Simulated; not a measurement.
# Timings for CH7ClSiSn: HF and r²SCAN

CH7ClSiSn has 11 atoms, and is taken here as neutral and with spin multiplicity 1. A run at the r²SCAN-D4/def2-SVP level (111 basis functions) needed 1.4 s, on 2 threads of an Intel Xeon 6975P-C (Granite Rapids). Every run below took under ten seconds.

Neighbour distances include: Sn–Cl 2.73 Å, Sn–C 2.26 Å, Si–Cl 2.04 Å, Sn–H 1.84 Å. Single points, run with an electronic-structure code. Hardware for each run: 2 threads of an Intel Xeon 6975P-C (Granite Rapids).
- r²SCAN-D4 (def2-SVP, 111 functions; no search from other starts; core potential): 1.4 s; energy −1006.03193 hartree, HOMO–LUMO gap 3.04 eV
- HF (STO-3G, 57 functions): 0.54 s; energy −6744.95453 hartree

No cost ratio is given, since the runs differ in settings.

The r²SCAN-D4/def2-SVP run was launched with `dft run input.yaml --threads 2 --pin off --max-ram 4350MiB --events-out events.jsonl --progress --plain --runs-dir runs`.

Times are wall-clock times, each measured once on a host shared with other jobs, which makes it rough. The program was a development build of December 2026, and later builds may differ in speed. Unless noted, its times include a search for a lower state from other starts. The results hold for the settings shown, and need not be converged.
